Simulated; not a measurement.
# Timings for C2H9BS: HF and r²SCAN

C2H9BS (SMILES CC[BH2-][SH2+]) has 13 atoms, and is taken here as neutral and with spin multiplicity 1. A run at the r²SCAN-D4/def2-SVP level (105 basis functions) finished in 1.5 s, on 2 threads of an Arm Neoverse V2. Every run below took under ten seconds.

Neighbour distances include: B–S 2.10 Å, C–C 1.53 Å, B–C 1.61 Å, S–H 1.33 Å. Single points, run with an electronic-structure code. Each run used 2 threads of an Arm Neoverse V2.

| Method | Basis | Energy (hartree) | Wall time | Notes |
| --- | --- | --- | --- | --- |
| r²SCAN-D4 | def2-SVP (105 functions) | −504.34413 | 1.5 s | no search from other starts |
| HF | STO-3G (33 functions) | −497.58872 | 0.12 s |  |

No ratio is drawn from the two times, since the runs differ in settings.

The r²SCAN-D4/def2-SVP run was launched with `dft run input.yaml --threads 2 --pin off --max-ram 4350MiB --events-out events.jsonl --progress --plain --runs-dir runs`.

Times are wall-clock times, each measured once on a shared host, where other jobs can slow it. The program was a development build of December 2026, and later builds may differ in speed. Unless noted, its times include a search for a lower state from other starts. Results belong to these settings; their convergence is not shown here.
